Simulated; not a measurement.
# C5H13Cl2NOZr at 11 levels of theory: results, times and hardware

C5H13Cl2NOZr has 23 atoms, and is taken here as neutral and with spin multiplicity 1. A run at the CCSD(T)/def2-TZVPP level (539 basis functions) finished in 2.0 min, on one NVIDIA H100 GPU and 4 threads of an AMD EPYC 7R13 (Zen 3). Every run below took under five minutes.

Neighbour distances include: Zr–Cl 2.37 Å, Zr–O 1.88 Å, Zr–N 2.00 Å, C–O 1.39 Å. Single points, computed with an electronic-structure code. Settings: core potential. Hardware for each run: one NVIDIA H100 GPU and 4 threads of an AMD EPYC 7R13 (Zen 3).

| Method | Basis | Energy (hartree) | Correlation energy (hartree) | HOMO–LUMO gap (eV) | Dipole (D) | Wall time | Notes |
| --- | --- | --- | --- | --- | --- | --- | --- |
| BLYP-D4 | def2-TZVPP (539 functions) | −1296.09220 | – | 4.04 | – | 8.0 s |  |
| revPBE-D4 | def2-TZVPP (539 functions) | −1296.05217 | – | 4.06 | – | 4.8 s |  |
| B97M-V | def2-TZVPP (539 functions) | −1295.98505 | – | 4.60 | – | 7.5 s |  |
| r²SCAN-D4 | def2-TZVPP (539 functions) | −1296.01392 | – | 4.48 | 4.32 | 9.0 s | also forces |
| CAM-B3LYP-D4 | def2-TZVPP (539 functions) | −1296.07446 | – | 8.66 | – | 3.2 s |  |
| HSE06-D4 | def2-TZVPP (539 functions) | −1295.50752 | – | 5.41 | – | 4.8 s |  |
| PBE0-D4 | def2-TZVPP (539 functions) | −1295.54401 | – | 6.18 | – | 10 s |  |
| B2PLYP | def2-TZVPP (539 functions) | −1295.60629 | – | – | – | 5.0 s | 17 frozen orbitals |
| MP2 | def2-QZVPP (1010 functions) | −1294.47479 | −2.24034 | – | – | 8.5 s | 17 frozen orbitals |
| RPA@PBE | def2-TZVPP (539 functions) | −1295.37146 | −3.31093 | – | – | 10 s | 17 frozen orbitals |
| CCSD(T) | def2-TZVPP (539 functions) | −1294.42421 | −2.23456 | – | – | 2.0 min | 17 frozen orbitals |

No ratio to BLYP-D4/def2-TZVPP is drawn for the higher levels, because of different settings or a GPU on a shared host.

The CCSD(T)/def2-TZVPP run was launched with `dft run in.yaml --threads 4 --pin off --events-out ev --progress --plain --max-ram 66560MiB --backend cuda --devices 0, --max-vram 37GiB`.

Times are wall-clock times, each measured once on a host shared with other jobs, which makes it rough. Other jobs may have used the GPU too. The program was a development build of December 2026, and later builds may differ in speed. Unless noted, its times include a search for a lower state from other starts. Results belong to these settings; their convergence is not shown here.
